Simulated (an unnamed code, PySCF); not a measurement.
# What PBE and CCSD(T) cost for C3H8Ga

C3H8Ga has 12 atoms, and is taken here as neutral and with spin multiplicity 2. A run at the CCSD(T)/def2-TZVPP level (253 basis functions) took 8.0 s in the unnamed code, on one NVIDIA H100 GPU and 4 threads of an AMD EPYC 7R13 (Zen 3). Every run below took under a minute.

Neighbour distances: Ga–C 1.95 to 1.97 Å, C–H 1.09 Å. Single points, computed with the unnamed code. Settings: unrestricted.

| Method | Basis | Energy (hartree) | Correlation energy (hartree) | Wall time | Hardware | Notes |
| --- | --- | --- | --- | --- | --- | --- |
| LDA | def2-TZVPP (253 functions) | −2039.78408 | – | 1.7 s | 4 threads, AMD EPYC 7R13 (Zen 3) |  |
| PBE-D4 | def2-TZVPP (253 functions) | −2043.51313 | – | 2.6 s | 4 threads, AMD EPYC 7R13 (Zen 3) |  |
| B97M-V | def2-TZVPP (253 functions) | −2043.60837 | – | 10 s | 4 threads, AMD EPYC 7R13 (Zen 3) |  |
| r²SCAN-D4 | def2-TZVPP (253 functions) | −2043.89407 | – | 6.0 s | 4 threads, AMD EPYC 7R13 (Zen 3) |  |
| B3LYP-D4 | def2-TZVPP (253 functions) | −2044.05035 | – | 4.1 s | 4 threads, AMD EPYC 7R13 (Zen 3) |  |
| PBE0-D4 | def2-TZVPP (253 functions) | −2043.57832 | – | 4.6 s | 4 threads, AMD EPYC 7R13 (Zen 3) |  |
| ωB97M-V | def2-TZVPP (253 functions) | −2043.79164 | – | 11 s | 4 threads, AMD EPYC 7R13 (Zen 3) |  |
| PBE-QIDH | def2-TZVPP (253 functions) | −2043.21939 | – | 6.5 s | 4 threads, AMD EPYC 7R13 (Zen 3) | 12 frozen orbitals |
| MP2 | def2-QZVPP (500 functions) | −2042.57746 | −1.01573 | 6.0 s | 1 × NVIDIA H100 + 4 threads, AMD EPYC 7R13 (Zen 3) | 12 frozen orbitals |
| RPA@PBE | def2-TZVPP (253 functions) | −2042.69941 | −1.23804 | 8.0 s | 4 threads, AMD EPYC 7R13 (Zen 3) | 12 frozen orbitals |
| CCSD(T) | def2-TZVPP (253 functions) | −2042.32288 | −0.80688 | 8.0 s | 1 × NVIDIA H100 + 4 threads, AMD EPYC 7R13 (Zen 3) | 12 frozen orbitals |

No ratio to PBE-D4/def2-TZVPP is drawn for the higher levels, because of different hardware or settings or searches for a lower state.

Neighbour distances at the start: Ga–C 1.95 to 1.97 Å, C–H 1.09 Å. Geometry optimisation, run with the unnamed code. Settings: def2-TZVP (189 functions); unrestricted. PBE0-D4 took 56 s on one NVIDIA H100 GPU and 4 threads of an AMD EPYC 7R13 (Zen 3). Result: energy −2043.57537 hartree, dipole 0.10 D.

Another geometry was used too. Neighbour distances: Ga–C 1.95 to 1.97 Å, C–H 1.10 Å. Single points, run with PySCF 2.14.0 (with in-house routines). Settings: def2-TZVP (189 functions); unrestricted; density fitting. Hardware for each run: 1 thread of an Intel Xeon Platinum 8259CL (Cascade Lake).

| Method | Energy (hartree) | Dipole (D) |
| --- | --- | --- |
| PBE-D3(BJ) | −2043.50972 | 0.15 |
| r²SCAN-D3(BJ) | −2043.89034 | 0.12 |
| B3LYP-D3(BJ) | −2044.04692 | 0.14 |

The CCSD(T)/def2-TZVPP run was launched with `dft run in.yaml --threads 4 --pin off --events-out ev --progress --plain --max-ram 46080MiB --backend cuda --devices 0, --max-vram 37GiB`.

Times are wall-clock times, each measured once on a shared host, where other jobs can slow it. Other jobs may have used the GPU too. The times of the unnamed code are those of a development build of December 2026. Unless noted, its times include a search for a lower state from other starts. The results hold for the settings shown, and need not be converged.
